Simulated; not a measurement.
# Timings for BHOF: PBE, CCSD(T) and more

BHOF (SMILES [OH+]=BF) has 4 atoms, and is taken here with a charge of +1 and with spin multiplicity 1. A run at the CCSD(T)/def2-TZVPP level (107 basis functions) finished in 1.1 s, on 2 threads of an Intel Xeon 6975P-C (Granite Rapids).

Neighbour distances: B–F 1.24 Å, B–O 1.24 Å, O–H 0.97 Å. Single points, run with an electronic-structure code. Settings: def2-TZVPP (107 functions). Each one ran with 2 threads of an Intel Xeon 6975P-C (Granite Rapids).
- PBE-D4: 0.30 s; energy −200.14773 hartree
- r²SCAN-D4: 0.50 s; energy −200.26587 hartree
- B3LYP-D4: 0.35 s; energy −200.36557 hartree
- PBE0-D4: 0.35 s; energy −200.14899 hartree, HOMO–LUMO gap 12.50 eV
- ωB97M-V: 1.0 s; energy −200.30902 hartree
- CCSD(T) (3 frozen orbitals): 1.1 s; energy −200.01731 hartree, correlation energy −0.57329 hartree

On like hardware and at like settings, CCSD(T) took about 1.1 times as long as ωB97M-V.

The CCSD(T) run was launched with `dft run in.yaml --threads 2 --pin off --events-out ev --progress --plain --max-ram 4352MiB`.

Times are wall-clock times, each measured once on a host shared with other jobs, which makes it rough. The program was a development build of December 2026, and later builds may differ in speed. Unless noted, its times include a search for a lower state from other starts. Results belong to these settings; their convergence is not shown here.
